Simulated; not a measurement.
# What HSE06 and PBE0-DH cost for SiH2O3Cl

SiH2O3Cl has 7 atoms, and is taken here with a charge of +1 and with spin multiplicity 1. A run at the PBE0-DH/def2-TZVPP level (205 basis functions) finished in 15 s, on 2 threads of an AMD EPYC 7R13 (Zen 3). Every run below took under a minute.

Neighbour distances: Si–Cl 2.04 Å, Si–O 1.61 to 1.65 Å, O–H 0.96 Å. Single points, computed with an electronic-structure code. Each run used 2 threads of an AMD EPYC 7R13 (Zen 3).

| Method | Basis | Energy (hartree) | Wall time | Notes |
| --- | --- | --- | --- | --- |
| HSE06 | def2-TZVPD (227 functions) | −975.82283 | 21 s | also forces |
| r²SCANh-D3(BJ)-ATM | pcseg-2 (186 functions) | −976.19147 | 13 s |  |
| PBE0-DH | def2-TZVPP (205 functions) | −975.79318 | 15 s | 13 frozen orbitals; no search from other starts; also forces |

No ratio to HSE06/def2-TZVPD is drawn for PBE0-DH/def2-TZVPP, since the runs differ in settings.

The PBE0-DH/def2-TZVPP run was launched with `dft run in.yaml --threads 2 --pin off --events-out ev --progress --plain --max-ram 22528MiB --backend cpu`.

Times are wall-clock times, each measured once on a shared host, where other jobs can slow it. The program was a development build of December 2026, and later builds may differ in speed. Unless noted, its times include a search for a lower state from other starts. Results belong to these settings; their convergence is not shown here.
